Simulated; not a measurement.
# SnGe5 at 2 levels of theory: results, times and hardware

The system is a crystal of composition SnGe5. A relaxation of cell and atoms at the r²SCAN level (6 atoms, 10×10×10 k mesh) finished in 5.6 min, on 1 thread of an AMD EPYC 9R45 (Zen 5). Every run below took under ten minutes.

Starting cell: 6 atoms, space group Imm2, edges of 4.118, 5.824 and 7.132 Å, angles of 114.1°, 106.8° and 90°, 24.69 Å³ per atom. Relaxation of cell and atoms, computed with an electronic-structure code. Settings: plane waves to 500 eV with PAW; a 10×10×10 k mesh; no spin polarisation. r²SCAN took 5.6 min on 1 thread of an AMD EPYC 9R45 (Zen 5). Result: relaxed volume 24.73 Å³/atom, no gap.

Starting cell: 6 atoms, space group Imm2, edges of 4.179, 5.909 and 7.238 Å, angles of 114.1°, 106.8° and 90°, 25.80 Å³ per atom. Relaxation of cell and atoms, computed with an electronic-structure code. Settings: plane waves to 420 eV with PAW; an 8×8×8 k mesh; no spin polarisation. PBE took 3.2 min on 1 thread of an Intel Xeon 6975P-C (Granite Rapids). Result: relaxed volume 25.85 Å³/atom, no gap.

The r²SCAN run was launched with `dft run input.yaml --threads 1 --pin off --max-ram 2560MiB --backend cpu --events-out ev --progress --plain --runs-dir out`.

Each time is the wall time of a single run on a host shared with other jobs, which makes it rough. The program was a development build of December 2026, and later builds may differ in speed. Results belong to these settings; their convergence is not shown here.
